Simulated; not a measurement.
# The cost of calculations on C3H8BrGa

C3H8BrGa (SMILES [CH3][GaH][CH2]CBr) has 13 atoms, and is taken here as neutral and with spin multiplicity 1. A run at the CCSD(T)/def2-SVP level (146 basis functions) finished in 69 s, on 2 threads of an AMD EPYC 7R43 (Zen 3). Every run below took under five minutes.

Neighbour distances include: C–Br 2.04 Å, Ga–C 1.98 to 2.02 Å, C–C 1.51 Å, Ga–H 1.59 Å. Single points, computed with an electronic-structure code. Each run used 2 threads of an AMD EPYC 7R43 (Zen 3).

| Method | Basis | Energy (hartree) | Correlation energy (hartree) | HOMO–LUMO gap (eV) | Dipole (D) | Wall time | Notes |
| --- | --- | --- | --- | --- | --- | --- | --- |
| PBE0 | def2-SVPD (203 functions) | −4616.80707 | – | 6.51 | 1.96 | 16 s | also forces |
| MP2 | def2-TZVPP (301 functions) | −4615.00558 | −1.04169 | – | – | 17 s | 21 frozen orbitals |
| CCSD(T) | def2-SVP (146 functions) | −4614.21812 | −0.94904 | – | – | 69 s | 21 frozen orbitals |

No ratio to PBE0/def2-SVPD is drawn for MP2/def2-TZVPP or CCSD(T)/def2-SVP, since the runs differ in settings.

The CCSD(T)/def2-SVP run was launched with `dft run input.yaml --threads 2 --pin off --max-ram 4350MiB --events-out events.jsonl --progress --plain --runs-dir runs`.

Each time is the wall time of a single run on a shared host, where other jobs can slow it. The program was a development build of December 2026, and later builds may differ in speed. Unless noted, its times include a search for a lower state from other starts. Results belong to these settings; their convergence is not shown here.
